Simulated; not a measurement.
# The cost of calculations on AlSiPH2F

AlSiPH2F has 6 atoms, and is taken here with a charge of +1 and with spin multiplicity 1. A run at the CCSD(T)/def2-TZVP level (154 basis functions) finished in 65 s, on 1 thread of an AMD EPYC (Zen 3). Every run below took under five minutes.

Neighbour distances include: Si–P 2.25 Å, Al–P 2.28 Å, Si–F 1.93 Å, Al–F 1.82 Å. Single points, computed with an electronic-structure code. Each one ran with 1 thread of an AMD EPYC (Zen 3).

| Method | Basis | Energy (hartree) | Correlation energy (hartree) | HOMO–LUMO gap (eV) | Wall time | Notes |
| --- | --- | --- | --- | --- | --- | --- |
| PBE0 | def2-TZVPD (187 functions) | −973.70393 | – | 4.38 | 24 s | also forces |
| CCSD(T) | def2-TZVP (154 functions) | −972.66321 | −0.60524 | – | 65 s | 16 frozen orbitals |

No ratio is drawn from the two times, since the runs differ in settings.

The CCSD(T)/def2-TZVP run was launched with `dft run input.yaml --threads 1 --pin off --max-ram 2610MiB --events-out events.jsonl --progress --plain --runs-dir runs`.

Times are wall-clock times, each measured once on a host shared with other jobs, which makes it rough. The times of the program are those of a development build of December 2026. Unless noted, its times include a search for a lower state from other starts. Results belong to these settings; their convergence is not shown here.
